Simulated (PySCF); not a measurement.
# C5H9NO2: results and run times by method

C5H9NO2 (SMILES CC(=O)N(C)C(C)=O) has 17 atoms, and is taken here as neutral and with spin multiplicity 1. An NMR calculation at the PBE0/pcSseg-1 level (181 basis functions) needed 17 s in PySCF, on 1 thread of an AMD EPYC 9R14 (Zen 4). Every run below took under a minute.

Neighbour distances: C–O 1.21 Å, C–N 1.40 to 1.45 Å, C–C 1.50 to 1.51 Å, C–H 1.09 to 1.10 Å. TDDFT calculation with polarisability, computed with PySCF 2.14.0 (with in-house routines). Settings: def2-SVPD (238 functions); density fitting; continuum solvent, chloroform. CAM-B3LYP (6 singlets) took 33 s on 1 thread of an AMD EPYC 9R14 (Zen 4). Result: lowest singlet excitation 5.22 eV, HOMO–LUMO gap 9.67 eV.

The geometry is the same as above. NMR calculation, computed with PySCF 2.14.0 (with in-house routines). Settings: pcSseg-1 (181 functions); density fitting; continuum solvent, chloroform. PBE0 took 17 s on 1 thread of an AMD EPYC 9R14 (Zen 4). Result: mean C shielding 96.0 ppm, mean H shielding 28.56 ppm, HOMO–LUMO gap 7.14 eV.

Times are wall-clock times, each measured once on a shared host, where other jobs can slow it. Results belong to these settings; their convergence is not shown here.
